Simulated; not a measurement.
# C2MgN: results and run times by method

C2MgN (SMILES N#C[C][Mg]) has 4 atoms, and is taken here as neutral and with spin multiplicity 2. A run at the CCSD(T)/def2-SVP level (60 basis functions) needed 16 s, on 1 thread of an AMD EPYC (Zen 3). Every run below took under a minute.

Neighbour distances: Mg–C 2.11 Å, C–N 1.19 Å, C–C 1.36 Å. Single points, computed with an electronic-structure code. Settings: unrestricted. Each one ran with 1 thread of an AMD EPYC (Zen 3).

| Method | Basis | Energy (hartree) | Correlation energy (hartree) | Dipole (D) | Wall time | Notes |
| --- | --- | --- | --- | --- | --- | --- |
| PBE0 | def2-TZVPD (146 functions) | −330.68130 | – | 5.85 | 27 s | also forces |
| MP2 | def2-TZVPP (125 functions) | −330.33463 | −0.57522 | – | 18 s | 4 frozen orbitals |
| CCSD(T) | def2-SVP (60 functions) | −329.93108 | −0.39695 | – | 16 s | 4 frozen orbitals |

No ratio to PBE0/def2-TZVPD is drawn for MP2/def2-TZVPP or CCSD(T)/def2-SVP, since the runs differ in settings. ⟨S²⟩ of the unrestricted determinant reaches 2.04, against 0.75 for a pure spin state.

The CCSD(T)/def2-SVP run was launched with `dft run input.yaml --threads 1 --pin off --max-ram 2610MiB --events-out events.jsonl --progress --plain --runs-dir runs`.

Each time is the wall time of a single run on a host shared with other jobs, which makes it rough. The times of the program are those of a development build of December 2026. Unless noted, its times include a search for a lower state from other starts. Results belong to these settings; their convergence is not shown here.
